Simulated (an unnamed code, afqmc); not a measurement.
How long does CCSDT(Q) take for MgSe?

MgSe has 2 atoms, and is taken here with a charge of −1 and with spin multiplicity 4, which need not be its ground state. A run at the CCSDT(Q)/aug-cc-pVDZ level (63 basis functions) took 4.4 min in the unnamed code, on 1 thread of an Arm Neoverse N1.

Neighbour distances: Mg–Se 2.57 Å. The geometry need not be a minimum. Single points, computed with the unnamed code. Settings: aug-cc-pVDZ (63 functions); unrestricted.

Method    Energy (hartree)  Correlation energy (hartree)  Wall time  Hardware                         Notes
PBE       −2601.11122       –                             34 s       1 thread, Arm Neoverse N1
revPBE    −2601.35530       –                             31 s       1 thread, Arm Neoverse N1
r²SCAN    −2601.55893       –                             66 s       1 thread, AMD EPYC 7R13 (Zen 3)
HF        −2599.44880       –                             17 s       1 thread, Arm Neoverse N1
B3LYP     −2601.65070       –                             43 s       1 thread, Arm Neoverse N1
ωB97M-V   −2601.44208       –                             98 s       1 thread, AMD EPYC 7R13 (Zen 3)
ωB97X-V   −2601.32645       –                             2.8 min    1 thread, Arm Neoverse N1
B2PLYP    −2601.05390       –                             64 s       1 thread, Arm Neoverse N1        19 frozen orbitals
RPA@PBE   −2599.66080       −0.23293                      44 s       1 thread, Arm Neoverse N1        19 frozen orbitals
CCSD(T)   −2599.58483       −0.13603                      1.9 min    1 thread, Arm Neoverse N1        19 frozen orbitals; also forces
CCSDT(Q)  −2599.58744       −0.13863                      4.4 min    1 thread, Arm Neoverse N1        19 frozen orbitals

No ratio to PBE is drawn for the higher levels, because of different hardware or settings or searches for a lower state. The highest filled level lies above zero in at least one run, where the extra charge is then held only by the finite basis. CCSDT(Q) lies 2.61 millihartree below CCSD(T).

The geometry is the same as above. Single point, run with afqmc (an in-house AFQMC program). Settings: aug-cc-pVDZ (63 functions); unrestricted; 9 correlated electrons; integrals made beforehand. AFQMC/HF (phaseless, with the HF trial state; statistical error 1.06 millihartree) result: energy −2599.58433 hartree.

The CCSDT(Q) run was launched with:
    dft run in.yaml --threads 1 --pin off --events-out ev --progress --plain --max-ram 2393MiB

Each time is the wall time of a single run on a shared host, where other jobs can slow it. The unnamed code was a development build of December 2026, and later builds may differ in speed. Unless noted, its times include a search for a lower state from other starts. Results belong to these settings; their convergence is not shown here.
